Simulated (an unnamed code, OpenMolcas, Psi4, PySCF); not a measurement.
# C2H3FO at 12 levels of theory: results, times and hardware

C2H3FO (SMILES CC(=O)F) has 7 atoms, and is taken here as neutral and with spin multiplicity 3, which need not be its ground state. A run at the CCSD(T)/aug-cc-pVDZ level (119 basis functions) took 4.6 min in the unnamed code, on 1 thread of an Arm Neoverse V1.

Neighbour distances: C–F 1.35 Å, C–O 1.18 Å, C–C 1.49 Å, C–H 1.09 Å. Single points, computed with the unnamed code. Settings: aug-cc-pVDZ (119 functions); unrestricted. Each one ran with 1 thread of an Arm Neoverse V1.

| Method | Energy (hartree) | Correlation energy (hartree) | Wall time | Notes |
| --- | --- | --- | --- | --- |
| BLYP | −252.87385 | – | 21 s |  |
| PBE | −252.65604 | – | 19 s |  |
| r²SCAN | −252.80880 | – | 26 s |  |
| HF | −251.66408 | – | 9.9 s |  |
| B3LYP | −252.93016 | – | 21 s |  |
| PBE0 | −252.66442 | – | 20 s |  |
| ωB97M-V | −252.84096 | – | 2.2 min |  |
| MP2 | −252.27597 | −0.61189 | 8.1 s | 4 frozen orbitals |
| CCSD(T) | −252.33578 | −0.67170 | 4.6 min | 4 frozen orbitals |

No ratio to PBE is drawn for the higher levels, because of different settings or searches for a lower state. MP2 gives 91 % of the correlation energy of CCSD(T).

The geometry is the same as above. Single points, computed with Psi4 1.11. Settings: aug-cc-pVDZ (119 functions); unrestricted.

| Method | Energy (hartree) | Correlation energy (hartree) | Dipole (D) | Hardware | Notes |
| --- | --- | --- | --- | --- | --- |
| PBE | −252.65604 | – | 1.67 | 1 thread, Intel Xeon Platinum 8488C (Sapphire Rapids) |  |
| r²SCAN | −252.80881 | – | 1.70 | 1 thread, AMD EPYC 7R43 (Zen 3) | also forces |
| HF | −251.66408 | – | 1.70 | 1 thread, Intel Xeon 6975P-C (Granite Rapids) | also forces |
| B3LYP | −252.93016 | – | 1.70 | 1 thread, AMD EPYC 7R43 (Zen 3) | also forces |
| DSD-PBEP86 | −252.47041 | – | – | 1 thread, AMD EPYC 9R45 (Zen 5) | 4 frozen orbitals; density fitting for correlation |
| MP2 | −252.27597 | −0.61189 | – | 1 thread, Intel Xeon 6975P-C (Granite Rapids) | 4 frozen orbitals |
| MP3 | −252.30496 | −0.64088 | – | 1 thread, AMD EPYC 9R45 (Zen 5) | 4 frozen orbitals |

The geometry is the same as above. Single points, run with PySCF 2.14.0. Settings: aug-cc-pVDZ (119 functions); unrestricted.

| Method | Energy (hartree) | Dipole (D) | Hardware | Notes |
| --- | --- | --- | --- | --- |
| PBE | −252.65604 | 1.67 | 1 thread, Arm Neoverse V1 |  |
| r²SCAN | −252.80880 | 1.70 | 1 thread, Arm Neoverse V1 |  |
| B3LYP | −252.93016 | 1.70 | 1 thread, Arm Neoverse V1 |  |
| B2PLYP | −252.71075 | – | 1 thread, Arm Neoverse V2 | 4 frozen orbitals |

The geometry is the same as above. Single points, run with OpenMolcas 26.06. Settings: aug-cc-pVDZ (119 functions); unrestricted. Each run used 1 thread of an Arm Neoverse V1.

| Method | Energy (hartree) | Dipole (D) |
| --- | --- | --- |
| PBE | −252.65604 | 1.67 |
| r²SCAN | −252.80880 | 1.70 |
| HF | −251.66408 | 1.70 |
| B3LYP | −252.93016 | 1.70 |

The CCSD(T) run was launched with `dft run run.yaml --threads 1 --pin off --max-ram 3480MiB --events-out events.jsonl --progress --plain --runs-dir runs`.

Each time is the wall time of a single run on a host shared with other jobs, which makes it rough. The times of the unnamed code are those of a development build of December 2026. Unless noted, its times include a search for a lower state from other starts. Results belong to these settings; their convergence is not shown here.
